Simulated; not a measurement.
# The cost of calculations on KNaI2

The system is a crystal of composition KNaI2. A run at the HSE06 level (4 atoms, 4×4×4 k mesh) took 1.9 min, on 4 threads of an Arm Neoverse V1. Every run below took under five minutes.

Cell: 4 atoms, space group R-3m, edges of 8.660 Å, angles of 32°, 40.42 Å³ per atom. Single points with forces, stress, bands on a path and fields on a grid, run with an electronic-structure code. Settings: no spin polarisation. Each one ran with 4 threads of an Arm Neoverse V1.

| Method | Basis | k mesh | Gap (eV) | Pressure (GPa) | Wall time |
| --- | --- | --- | --- | --- | --- |
| PBE | PAW, 420 eV | 6×6×6 | 3.60 | −0.1 | 3.8 s |
| r²SCAN | PAW, 500 eV | 6×6×6 | 4.29 | −0.5 | 8.2 s |
| HSE06 | PAW, 420 eV | 4×4×4 | 4.60 | −0.3 | 1.9 min |

No ratio to PBE is drawn for r²SCAN or HSE06, since the runs differ in settings.

The HSE06 run was launched with `dft run input.yaml --threads 4 --pin off --max-ram 3686MiB --backend cpu --events-out ev --progress --plain --runs-dir out`.

Each time is the wall time of a single run on a host shared with other jobs, which makes it rough. The times of the program are those of a development build of December 2026. Gaps are read on the k mesh, which can miss the band edges. The results hold for the settings shown, and need not be converged.
